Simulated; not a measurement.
# Timings for CH5BF2OSi: PBE, CCSD(T) and more

CH5BF2OSi (SMILES BOC[SiH](F)F) has 11 atoms, and is taken here as neutral and with spin multiplicity 1. A run at the CCSD(T)/def2-TZVPP level (267 basis functions) finished in 2.3 min, on 4 threads of an Intel Xeon Platinum 8488C (Sapphire Rapids). Every run below took under five minutes.

Neighbour distances include: Si–F 1.58 to 1.59 Å, Si–C 1.87 Å, C–O 1.42 Å, B–O 1.34 Å. Single points, computed with an electronic-structure code. Each one ran with 4 threads of an Intel Xeon Platinum 8488C (Sapphire Rapids).

| Method | Basis | Energy (hartree) | Correlation energy (hartree) | HOMO–LUMO gap (eV) | Dipole (D) | Wall time | Notes |
| --- | --- | --- | --- | --- | --- | --- | --- |
| PBE-D4 | def2-TZVPP (267 functions) | −630.16354 | – | 5.75 | 1.30 | 1.8 s | also forces |
| r²SCAN-D4 | def2-TZVPP (267 functions) | −630.49561 | – | 6.44 | 1.38 | 3.0 s | also forces |
| PBE0-D4 | def2-TZVPP (267 functions) | −630.20526 | – | 8.17 | – | 2.3 s |  |
| ωB97M-V | def2-TZVPP (267 functions) | −630.55806 | – | 12.33 | 1.44 | 7.5 s | also forces |
| ωB97X-V | def2-TZVPP (267 functions) | −630.52673 | – | 12.73 | – | 5.5 s |  |
| B2PLYP | def2-TZVPP (267 functions) | −630.35010 | – | – | – | 4.0 s | 10 frozen orbitals |
| MP2 | def2-QZVPP (505 functions) | −629.70688 | −1.21462 | – | – | 20 s | 10 frozen orbitals |
| CCSD(T) | def2-TZVPP (267 functions) | −629.65730 | −1.19116 | – | – | 2.3 min | 10 frozen orbitals |

On like hardware and at like settings, r²SCAN-D4/def2-TZVPP took about 1.7 times as long as PBE-D4/def2-TZVPP, and ωB97M-V/def2-TZVPP about 4.3 times. No ratio to PBE-D4/def2-TZVPP is drawn for the other higher levels, since the runs differ in settings.

The CCSD(T)/def2-TZVPP run was launched with `dft run in.yaml --threads 4 --pin off --events-out ev --progress --plain --max-ram 10444MiB`.

Times are wall-clock times, each measured once on a shared host, where other jobs can slow it. The times of the program are those of a development build of December 2026. Unless noted, its times include a search for a lower state from other starts. Results belong to these settings; their convergence is not shown here.
